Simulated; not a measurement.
# B2SiH5 at 2 levels of theory: results, times and hardware

B2SiH5 has 8 atoms, and is taken here as neutral and with spin multiplicity 2. A geometry optimisation at the PBE0-D4/def2-TZVP level (129 basis functions) needed 23 s, on 2 threads of an Arm Neoverse V2. Every run below took under a minute.

Neighbour distances at the start: B–Si 1.90 to 1.92 Å, B–H 1.21 to 1.33 Å. Geometry optimisation, computed with an electronic-structure code. Settings: def2-TZVP (129 functions); unrestricted. PBE0-D4 took 23 s on 2 threads of an Arm Neoverse V2. Result: energy −341.91205 hartree, dipole 0.68 D.

Neighbour distances at the start: B–Si 1.57 to 1.99 Å, B–H 1.15 to 1.20 Å. Geometry optimisation, run with an electronic-structure code. Settings: def2-SVP (71 functions); unrestricted. PBE-D4 took 17 s on 2 threads of an Arm Neoverse V2. Result: energy −341.71306 hartree, dipole 0.61 D.

The PBE0-D4/def2-TZVP run was launched with `dft run in.yaml --threads 2 --pin off --events-out ev --progress --plain --max-ram 4352MiB`.

Times are wall-clock times, each measured once on a host shared with other jobs, which makes it rough. The times of the program are those of a development build of December 2026. Unless noted, its times include a search for a lower state from other starts. Results belong to these settings; their convergence is not shown here.
